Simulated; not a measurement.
# How long does CCSD(T) take for C3H3Cl2F3?

C3H3Cl2F3 (SMILES FC(F)(F)CC(Cl)Cl) has 11 atoms, and is taken here as neutral and with spin multiplicity 1. A run at the CCSD(T)/def2-TZVPP level (312 basis functions) took 13 s, on one NVIDIA H100 GPU and 2 threads of an AMD EPYC 7R13 (Zen 3).

Neighbour distances: C–Cl 1.77 to 1.78 Å, C–F 1.33 to 1.34 Å, C–C 1.51 Å, C–H 1.09 Å. Single points, computed with an electronic-structure code. Hardware for each run: one NVIDIA H100 GPU and 2 threads of an AMD EPYC 7R13 (Zen 3).

| Method | Basis | Energy (hartree) | Correlation energy (hartree) | HOMO–LUMO gap (eV) | Dipole (D) | Wall time | Notes |
| --- | --- | --- | --- | --- | --- | --- | --- |
| LDA | def2-TZVPP (312 functions) | −1330.36018 | – | 6.07 | – | 6.0 s |  |
| BLYP-D4 | def2-TZVPP (312 functions) | −1336.21430 | – | 6.09 | – | 5.5 s |  |
| B97M-V | def2-TZVPP (312 functions) | −1335.93389 | – | 6.88 | – | 8.0 s |  |
| r²SCAN-D4 | def2-TZVPP (312 functions) | −1336.03290 | – | 6.68 | 1.21 | 7.5 s | also forces |
| HSE06-D4 | def2-TZVPP (312 functions) | −1335.53110 | – | 7.88 | – | 8.5 s |  |
| PBE0-D4 | def2-TZVPP (312 functions) | −1335.56524 | – | 8.68 | – | 7.5 s |  |
| ωB97X-V | def2-TZVPP (312 functions) | −1336.01353 | – | 13.45 | – | 8.5 s |  |
| B2PLYP | def2-TZVPP (312 functions) | −1335.75506 | – | – | – | 9.5 s | 16 frozen orbitals |
| MP2 | def2-QZVPP (572 functions) | −1334.68303 | −1.76032 | – | – | 11 s | 16 frozen orbitals |
| RPA@PBE | def2-TZVPP (312 functions) | −1335.28842 | −2.50605 | – | – | 7.5 s | 16 frozen orbitals |
| CCSD(T) | def2-TZVPP (312 functions) | −1334.60389 | −1.72422 | – | – | 13 s | 16 frozen orbitals |

No ratio to LDA/def2-TZVPP is drawn for the higher levels, because of different settings or a GPU on a shared host.

The CCSD(T)/def2-TZVPP run was launched with `dft run in.yaml --threads 2 --pin off --events-out ev --progress --plain --max-ram 32768MiB --backend cuda --devices 0, --max-vram 18GiB`.

Times are wall-clock times, each measured once on a host shared with other jobs, which makes it rough. Other jobs may have used the GPU too. The times of the program are those of a development build of December 2026. Unless noted, its times include a search for a lower state from other starts. Results belong to these settings; their convergence is not shown here.
